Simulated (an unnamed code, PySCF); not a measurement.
# Timings for C6H15S: PBE, CCSD(T) and more

C6H15S has 22 atoms, and is taken here with a charge of +1 and with spin multiplicity 1. A run at the CCSD(T)/def2-SVP level (177 basis functions) finished in 4.4 min in PySCF, on 4 threads of an Intel Xeon 6975P-C (Granite Rapids).

Neighbour distances: C–S 1.79 to 1.88 Å, C–C 1.52 to 1.53 Å, C–H 1.10 Å. Single points, run with the unnamed code. Settings: def2-TZVPP. Hardware for each run: one NVIDIA H100 GPU and 4 threads of an AMD EPYC 7R13 (Zen 3).

| Method | Energy (hartree) | Notes |
| --- | --- | --- |
| PBE-D4 | −635.22686 | also forces |
| r²SCAN-D4 | −635.55275 | also forces |
| B3LYP-D4 | −635.78187 | also forces |
| PBE0-D4 | −635.30509 | also forces |
| ωB97M-V | −635.55369 | also forces |
| B2PLYP | −635.35901 |  |
| MP2 | −634.58740 |  |
| CCSD(T) | −634.72470 |  |

No ratio to PBE-D4 is drawn for the higher levels, because of different settings or a GPU on a shared host.

Neighbour distances: C–S 1.79 to 1.88 Å, C–C 1.52 to 1.53 Å, C–H 1.10 Å. Single points, run with PySCF 2.14.0. Settings: density fitting. Each run used 4 threads of an Intel Xeon 6975P-C (Granite Rapids).

| Method | Basis | Energy (hartree) | Correlation energy (hartree) | HOMO–LUMO gap (eV) | Wall time | Notes |
| --- | --- | --- | --- | --- | --- | --- |
| PBE-D4 | def2-TZVPP (438 functions) | −635.22704 | – | 6.78 | 26 s |  |
| r²SCAN-D4 | def2-TZVPP (438 functions) | −635.55290 | – | 7.31 | 50 s |  |
| ωB97M-V | def2-TZVPP (438 functions) | −635.55385 | – | 13.37 | 1.8 min |  |
| PBE-QIDH | def2-TZVPP (438 functions) | −635.17567 | – | – | 24 s | 11 frozen orbitals |
| MP2 | def2-TZVPP (438 functions) | −634.58689 | −1.24095 | – | 7.8 s | 11 frozen orbitals |
| CCSD(T) | def2-SVP (177 functions) | −634.08663 | −1.14169 | – | 4.4 min | 11 frozen orbitals |

With matching settings and hardware, ωB97M-V/def2-TZVPP took about 4.1 times as long as PBE-D4/def2-TZVPP, PBE-QIDH/def2-TZVPP about as long and MP2/def2-TZVPP about 0.30 times. A ratio under one can come from fewer iterations or a quieter host. No ratio to PBE-D4/def2-TZVPP is drawn for CCSD(T)/def2-SVP, since the runs differ in settings.

The CCSD(T)/def2-SVP run was launched with `python input.py`.

Each time is the wall time of a single run on a host shared with other jobs, which makes it rough. The unnamed code was a development build of December 2026. Results belong to these settings; their convergence is not shown here.
